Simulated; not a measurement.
# Timings for CHAlClSi: HF and r²SCAN

CHAlClSi (SMILES [Si]=[CH][Al][Cl]) has 5 atoms, and is taken here as neutral and with spin multiplicity 2. A run at the r²SCAN-D4/def2-SVP level (73 basis functions) needed 9.3 s, on 1 thread of an Arm Neoverse N1.

Neighbour distances: Al–Cl 2.07 Å, Si–C 1.77 Å, Al–C 1.97 Å, C–H 1.09 Å. Single points, computed with an electronic-structure code. Settings: unrestricted. Hardware for each run: 1 thread of an Arm Neoverse N1.
- r²SCAN-D4 (def2-SVP, 73 functions; no search from other starts): 9.3 s; energy −1030.34852 hartree
- HF (STO-3G, 33 functions): 2.3 s; energy −1017.13138 hartree

No cost ratio is given, since the runs differ in settings. ⟨S²⟩ of the unrestricted determinant reaches 1.37, against 0.75 for a pure spin state.

The r²SCAN-D4/def2-SVP run was launched with `dft run input.yaml --threads 1 --pin off --max-ram 2610MiB --events-out events.jsonl --progress --plain --runs-dir runs`.

Times are wall-clock times, each measured once on a host shared with other jobs, which makes it rough. The times of the program are those of a development build of December 2026. Unless noted, its times include a search for a lower state from other starts. The results hold for the settings shown, and need not be converged.
